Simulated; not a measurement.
# C5H9BO at 3 levels of theory: results, times and hardware

C5H9BO (SMILES CC1=CBCCO1) has 16 atoms, and is taken here as neutral and with spin multiplicity 1. A run at the CCSD(T)/def2-SVP level (143 basis functions) needed 21 s, on 4 threads of an Arm Neoverse V2. Every run below took under a minute.

Neighbour distances include: C–O 1.33 to 1.43 Å, C–C 1.37 to 1.51 Å, B–C 1.52 to 1.58 Å, C–H 1.09 to 1.11 Å. Single points, run with an electronic-structure code. Each one ran with 4 threads of an Arm Neoverse V2.
- MP2 (def2-TZVPP, 343 functions; 7 frozen orbitals): 6.0 s; energy −295.38525 hartree, correlation energy −1.15628 hartree
- CCSD(T) (def2-SVP, 143 functions; 7 frozen orbitals): 21 s; energy −294.94197 hartree, correlation energy −1.04078 hartree

No cost ratio is given, since the runs differ in settings.

Another geometry was used too. Neighbour distances include: C–O 1.34 to 1.42 Å, C–C 1.36 to 1.52 Å, B–C 1.51 to 1.59 Å, C–H 1.08 to 1.10 Å. Single point, computed with an electronic-structure code. Settings: def2-SVP (143 functions); no search from other starts. r²SCAN-D4 took 1.6 s on 4 threads of an Arm Neoverse V2. Result: energy −295.61673 hartree.

The CCSD(T)/def2-SVP run was launched with `dft run input.yaml --threads 4 --pin off --max-ram 7830MiB --events-out events.jsonl --progress --plain --runs-dir runs`.

Times are wall-clock times, each measured once on a host shared with other jobs, which makes it rough. The program was a development build of December 2026, and later builds may differ in speed. Unless noted, its times include a search for a lower state from other starts. Results belong to these settings; their convergence is not shown here.
